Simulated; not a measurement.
# The cost of calculations on Be2CdS3

The system is a crystal of composition Be2CdS3. A run at the HSE06 level (6 atoms, 6×6×6 k mesh) took 3.3 min, on 4 threads of an Arm Neoverse V2. Every run below took under five minutes.

Cell: 6 atoms, space group Imm2, edges of 6.350 Å, angles of 147.1°, 60.4° and 130.9°, 17.39 Å³ per atom. Single points with forces, stress and bands on a path, run with an electronic-structure code. Settings: no spin polarisation. Hardware for each run: 4 threads of an Arm Neoverse V2.

| Method | Basis | k mesh | Gap (eV) | Pressure (GPa) | Largest force (eV/Å) | Wall time | Notes |
| --- | --- | --- | --- | --- | --- | --- | --- |
| PBE | PAW, 420 eV | 8×8×8 | 2.71 | 0.9 | 0.095 | 8.4 s |  |
| r²SCAN | PAW, 500 eV | 8×8×8 | 3.12 | 0.0 | 0.001 | 15 s |  |
| HSE06 | PAW, 420 eV | 6×6×6 | 3.69 | −0.4 | 0.021 | 3.3 min | also fields on a grid |
| PBE0 | PAW, 420 eV | 6×6×6 | 4.40 | −0.5 | 0.021 | 3.8 min | also fields on a grid |

No ratio to PBE is drawn for r²SCAN, HSE06 or PBE0, since the runs differ in settings.

Starting cell: 6 atoms, space group Imm2, edges of 6.371 Å, angles of 147°, 60.5° and 130.8°, 17.58 Å³ per atom. Relaxation of cell and atoms, run with an electronic-structure code. Settings: plane waves to 500 eV with PAW; an 8×8×8 k mesh; no spin polarisation. r²SCAN took 53 s on 4 threads of an Arm Neoverse V2. Result: relaxed volume 17.39 Å³/atom, gap 3.12 eV.

The HSE06 run was launched with `dft run input.yaml --threads 4 --pin off --max-ram 5529MiB --backend cpu --events-out ev --progress --plain --runs-dir out`.

Each time is the wall time of a single run on a shared host, where other jobs can slow it. The times of the program are those of a development build of December 2026. Gaps are read on the k mesh, which can miss the band edges. The results hold for the settings shown, and need not be converged.
